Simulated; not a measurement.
How long does CCSD(T) take for C2H10GaN?

C2H10GaN (SMILES C[NH2+][GaH2-][CH3]) has 14 atoms, and is taken here as neutral and with spin multiplicity 1. A run at the CCSD(T)/def2-SVP level (124 basis functions) took 24 s, on 2 threads of an Arm Neoverse V1.

Neighbour distances include: Ga–N 2.15 Å, Ga–C 1.99 Å, C–N 1.46 Å, Ga–H 1.59 Å. Single points, computed with an electronic-structure code. Hardware for each run: 2 threads of an Arm Neoverse V1.

Method   Basis                       Energy (hartree)  Correlation energy (hartree)  Wall time  Notes
MP2      def2-TZVPP (281 functions)  −2060.14717       −0.83827                      9.3 s      12 frozen orbitals
CCSD(T)  def2-SVP (124 functions)    −2059.68504       −0.77620                      24 s       12 frozen orbitals

No ratio is drawn from the two times, since the runs differ in settings.

Another geometry was used too. Neighbour distances include: Ga–N 2.15 Å, Ga–C 2.01 Å, C–N 1.46 Å, Ga–H 1.56 Å. Single point, computed with an electronic-structure code. Settings: def2-SVP (124 functions); no search from other starts. r²SCAN-D4 took 2.7 s on 2 threads of an Arm Neoverse V1. Result: energy −2061.39522 hartree, HOMO–LUMO gap 6.44 eV.

The CCSD(T)/def2-SVP run was launched with:
    dft run input.yaml --threads 2 --pin off --max-ram 5220MiB --events-out events.jsonl --progress --plain --runs-dir runs

Times are wall-clock times, each measured once on a shared host, where other jobs can slow it. The times of the program are those of a development build of December 2026. Unless noted, its times include a search for a lower state from other starts. Results belong to these settings; their convergence is not shown here.
